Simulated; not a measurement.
# Na3 at 8 levels of theory: results, times and hardware

Na3 has 3 atoms, and is taken here with a charge of +1 and with spin multiplicity 1. A run at the CCSD(T)/def2-TZVPP level (96 basis functions) finished in 3.0 s, on 2 threads of an Arm Neoverse V1, building on an earlier run. Every run below took under ten seconds.

Neighbour distances: Na–Na 3.22 Å. Single points, computed with an electronic-structure code. Hardware for each run: 2 threads of an Arm Neoverse V1.

| Method | Basis | Energy (hartree) | Correlation energy (hartree) | HOMO–LUMO gap (eV) | Wall time | Notes |
| --- | --- | --- | --- | --- | --- | --- |
| PBE | def2-TZVP (96 functions) | −486.36384 | – | 1.29 | 1.2 s | no search from other starts; started from an earlier run |
| B97M-V | def2-TZVP (96 functions) | −486.59112 | – | 1.11 | 6.5 s | no search from other starts; started from an earlier run |
| r²SCAN | def2-TZVP (96 functions) | −486.61286 | – | 1.52 | 2.2 s | no search from other starts; started from an earlier run |
| PBE0 | def2-TZVP (96 functions) | −486.40628 | – | 2.30 | 1.1 s |  |
| r²SCAN0 | def2-TZVP (96 functions) | −486.59240 | – | 2.43 | 2.4 s | no search from other starts; started from an earlier run |
| r²SCANh | def2-TZVP (96 functions) | −486.60458 | – | 1.88 | 2.2 s | no search from other starts; started from an earlier run |
| B2PLYP | def2-TZVP (96 functions) | −486.50235 | – | – | 2.1 s | 3 frozen orbitals; no search from other starts; started from an earlier run |
| CCSD(T) | def2-TZVPP (96 functions) | −485.95571 | −0.54060 | – | 3.0 s | 3 frozen orbitals; no search from other starts; started from an earlier run |

No ratio to PBE/def2-TZVP is drawn for the higher levels, because of different settings or a start from an earlier run.

The CCSD(T)/def2-TZVPP run was launched with `dft run in.yaml --threads 2 --pin off --events-out ev --progress --plain --max-ram 4352MiB`.

Times are wall-clock times, each measured once on a shared host, where other jobs can slow it. The program was a development build of December 2026, and later builds may differ in speed. Unless noted, its times include a search for a lower state from other starts. The results hold for the settings shown, and need not be converged.
